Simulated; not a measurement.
# MgAl: results and run times by method

The system is a crystal of composition MgAl. A run at the r²SCAN level (8 atoms, 8×8×8 k mesh) finished in 3.8 min, on 1 thread of an Arm Neoverse N1.

Cell: 8 atoms, space group Fd-3m, edges of 6.042 Å, angles of 60°, 19.50 Å³ per atom. Single points with forces, stress, bands on a path, DOS, Bader charges, populations and fields on a grid, computed with an electronic-structure code. Settings: an 8×8×8 k mesh; no spin polarisation. Each run used 1 thread of an Arm Neoverse N1.
- PBE (plane waves to 420 eV with PAW): 2.6 min; no gap, pressure 0.0 GPa
- r²SCAN (plane waves to 500 eV with PAW): 3.8 min; no gap, pressure −1.3 GPa

No ratio is drawn from the two times, since the runs differ in settings.

The r²SCAN run was launched with `dft run input.yaml --threads 1 --pin off --max-ram 2560MiB --backend cpu --events-out ev --progress --plain --runs-dir out`.

Times are wall-clock times, each measured once on a shared host, where other jobs can slow it. The program was a development build of December 2026, and later builds may differ in speed. The results hold for the settings shown, and need not be converged.
